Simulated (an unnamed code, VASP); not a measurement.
# The cost of calculations on Cs2PtH6

The system is a crystal of composition Cs2PtH6. A relaxation of cell and atoms at the r²SCAN+rVV10 level (9 atoms, 6×6×6 k mesh) took 89 s in the unnamed code, on 4 threads of an Arm Neoverse V2.

Starting cell: 9 atoms, space group Amm2, edges of 3.712, 10.201 and 10.201 Å, angles of 21.3°, 90° and 90°, 15.57 Å³ per atom. Relaxation of cell and atoms, computed with the unnamed code. Further output: fields on a grid. Settings: plane waves to 500 eV with PAW; a 6×6×6 k mesh; no spin polarisation. r²SCAN+rVV10 took 89 s on 4 threads of an Arm Neoverse V2. Result: relaxed volume 15.96 Å³/atom, no gap.

The cell is the same as at the start above. Single point with forces, stress and fields on a grid, computed with VASP 6.6.1. Settings: plane waves to 500 eV with PAW (Cs_sv, H, Pt); a 6×6×6 k mesh; no spin polarisation; PBEsol with 1 MPI rank on an Intel Xeon. Result: no gap, pressure 0.0 GPa, largest force 0.029 eV/Å.

The r²SCAN+rVV10 run was launched with `dft run input.yaml --threads 4 --pin off --max-ram 4608MiB --backend cpu --events-out ev --progress --plain --runs-dir out`.

Times are wall-clock times, each measured once on a host shared with other jobs, which makes it rough. The times of the unnamed code are those of a development build of December 2026. Results belong to these settings; their convergence is not shown here.
